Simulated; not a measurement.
# How long does HSE06 take for B2AsP?

The system is a crystal of composition B2AsP. A run at the HSE06 level (8 atoms, 4×2×4 k mesh) finished in 30 s, on 4 threads of an AMD EPYC 9R45 (Zen 5). Every run below took under a minute.

Cell: 8 atoms, space group Pmn2_1, edges of 3.294, 6.591 and 4.658 Å, angles of 90°, 12.64 Å³ per atom. Single points with forces, stress and bands on a path, computed with an electronic-structure code. Settings: no spin polarisation. Hardware for each run: 4 threads of an AMD EPYC 9R45 (Zen 5).

| Method | Basis | k mesh | Gap (eV) | Pressure (GPa) | Largest force (eV/Å) | Wall time | Notes |
| --- | --- | --- | --- | --- | --- | --- | --- |
| PBE | PAW, 420 eV | 8×4×6 | 1.11 | 1.8 | 0.063 | 3.2 s |  |
| r²SCAN | PAW, 500 eV | 8×4×6 | 1.29 | 0.0 | 0.000 | 5.2 s | also fields on a grid |
| HSE06 | PAW, 420 eV | 4×2×4 | 1.84 | −1.0 | 0.027 | 30 s | also fields on a grid |
| PBE0 | PAW, 420 eV | 4×2×4 | 2.54 | −1.1 | 0.030 | 29 s |  |

No ratio to PBE is drawn for r²SCAN, HSE06 or PBE0, since the runs differ in settings.

Starting cell: 8 atoms, space group Pmn2_1, edges of 3.307, 6.618 and 4.676 Å, angles of 90°, 12.79 Å³ per atom. Relaxation of cell and atoms, computed with an electronic-structure code. Settings: plane waves to 500 eV with PAW; an 8×4×6 k mesh; no spin polarisation. r²SCAN took 18 s on 4 threads of an AMD EPYC 9R45 (Zen 5). Result: relaxed volume 12.64 Å³/atom, gap 1.29 eV.

The HSE06 run was launched with `dft run input.yaml --threads 4 --pin off --max-ram 6451MiB --backend cpu --events-out ev --progress --plain --runs-dir out`.

Times are wall-clock times, each measured once on a host shared with other jobs, which makes it rough. The program was a development build of December 2026, and later builds may differ in speed. Gaps are read on the k mesh, which can miss the band edges. Results belong to these settings; their convergence is not shown here.
